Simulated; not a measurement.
# Timings for C2H6OZn: HF and r²SCAN

C2H6OZn has 10 atoms, and is taken here as neutral and with spin multiplicity 1. A run at the r²SCAN-D4/def2-SVP level (103 basis functions) needed 1.8 s, on 2 threads of an Arm Neoverse V2.

Neighbour distances: C–O 1.41 Å, C–C 1.52 Å, O–H 0.96 Å, C–H 1.09 to 1.10 Å. No bond of normal length joins C2H6O and Zn, which come within 2.65 Å. Single points, run with an electronic-structure code. Each one ran with 2 threads of an Arm Neoverse V2.

| Method | Basis | Energy (hartree) | Wall time | Notes |
| --- | --- | --- | --- | --- |
| r²SCAN-D4 | def2-SVP (103 functions) | −1933.93722 | 1.8 s | no search from other starts |
| HF | STO-3G (39 functions) | −1909.31386 | 1.1 s |  |

No cost ratio is given, since the runs differ in settings.

The r²SCAN-D4/def2-SVP run was launched with `dft run input.yaml --threads 2 --pin off --max-ram 4350MiB --events-out events.jsonl --progress --plain --runs-dir runs`.

Times are wall-clock times, each measured once on a host shared with other jobs, which makes it rough. The program was a development build of December 2026, and later builds may differ in speed. Unless noted, its times include a search for a lower state from other starts. The results hold for the settings shown, and need not be converged.
